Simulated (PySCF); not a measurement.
# CBrCl2F at 2 levels of theory: results, times and hardware

The system is CBrCl2F in a periodic box. A run at the G₀W₀@PBE0 level (5 atoms, 1×1×1 k mesh) needed 88 s in PySCF, on 2 threads of an Intel Xeon at 2.5 GHz (Skylake/Cascade Lake), building on an earlier run.

Cell: 5 atoms, edges of 12.000 Å, angles of 90°. Single points, run with PySCF 2.14.0. Settings: Gaussian basis 6-31g* (all-electron); a 1×1×1 k mesh; no spin polarisation; integrals read from an earlier run. Each one ran with 2 threads of an Intel Xeon at 2.5 GHz (Skylake/Cascade Lake).

| Method | Gap (eV) | Correlation energy (eV/atom) | Wall time | Notes |
| --- | --- | --- | --- | --- |
| RPA@PBE | – | −6.531 | 2.1 min | 21 frozen bands; time includes a second solve with a finite-size correction |
| G₀W₀@PBE0 | 11.05 | – | 88 s | 21 frozen bands |

No cost ratio is given, because of a start from an earlier run. The 11.05 eV of G₀W₀@PBE0 is a quasiparticle gap; its starting point has 6.82 eV.

The G₀W₀@PBE0 run was launched with `OMP_NUM_THREADS=2 python -u run.py > log`.

Times are wall-clock times, each measured once on a host shared with other jobs, which makes it rough. Gaps lie between the cell's highest filled and lowest empty level on the k mesh. The results hold for the settings shown, and need not be converged.
